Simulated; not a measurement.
# How long does CCSD(T) take for C3H9AlS?

C3H9AlS (SMILES C[CH](C)[AlH][SH]) has 14 atoms, and is taken here as neutral and with spin multiplicity 1. A run at the CCSD(T)/def2-TZVPP level (303 basis functions) took 15 min, on 4 threads of an Arm Neoverse V1.

Neighbour distances include: Al–S 2.19 Å, Al–C 1.97 Å, C–C 1.52 to 1.53 Å, S–H 1.34 Å. Single points, computed with an electronic-structure code. Each run used 4 threads of an Arm Neoverse V1.

| Method | Basis | Energy (hartree) | Correlation energy (hartree) | HOMO–LUMO gap (eV) | Dipole (D) | Wall time | Notes |
| --- | --- | --- | --- | --- | --- | --- | --- |
| LDA | def2-TZVPP (303 functions) | −756.88291 | – | 4.28 | – | 2.0 s |  |
| revPBE-D4 | def2-TZVPP (303 functions) | −760.32799 | – | 4.52 | – | 3.3 s |  |
| B97M-V | def2-TZVPP (303 functions) | −760.31043 | – | 4.91 | – | 15 s |  |
| r²SCAN-D4 | def2-TZVPP (303 functions) | −760.33295 | – | 4.97 | 1.90 | 7.5 s | also forces |
| CAM-B3LYP-D4 | def2-TZVPP (303 functions) | −760.41301 | – | 8.67 | – | 6.0 s |  |
| HSE06-D4 | def2-TZVPP (303 functions) | −760.04479 | – | 5.63 | – | 5.0 s |  |
| PBE0-D4 | def2-TZVPP (303 functions) | −760.06682 | – | 6.40 | – | 4.7 s |  |
| B2PLYP | def2-TZVPP (303 functions) | −760.09820 | – | – | – | 8.5 s | 13 frozen orbitals |
| MP2 | def2-QZVPP (581 functions) | −759.26665 | −0.84535 | – | – | 40 s | 13 frozen orbitals |
| RPA@PBE | def2-TZVPP (303 functions) | −759.71419 | −1.37178 | – | – | 8.0 s | 13 frozen orbitals |
| CCSD(T) | def2-TZVPP (303 functions) | −759.28640 | −0.88894 | – | – | 15 min | 13 frozen orbitals |

With matching settings and hardware, B2PLYP/def2-TZVPP took about 4.2 times as long as LDA/def2-TZVPP, RPA@PBE/def2-TZVPP about 4.0 times and CCSD(T)/def2-TZVPP about 450 times. No ratio to LDA/def2-TZVPP is drawn for r²SCAN-D4/def2-TZVPP or MP2/def2-QZVPP, since the runs differ in settings.

The CCSD(T)/def2-TZVPP run was launched with `dft run in.yaml --threads 4 --pin off --events-out ev --progress --plain --max-ram 10444MiB`.

Times are wall-clock times, each measured once on a shared host, where other jobs can slow it. The times of the program are those of a development build of December 2026. Unless noted, its times include a search for a lower state from other starts. The results hold for the settings shown, and need not be converged.
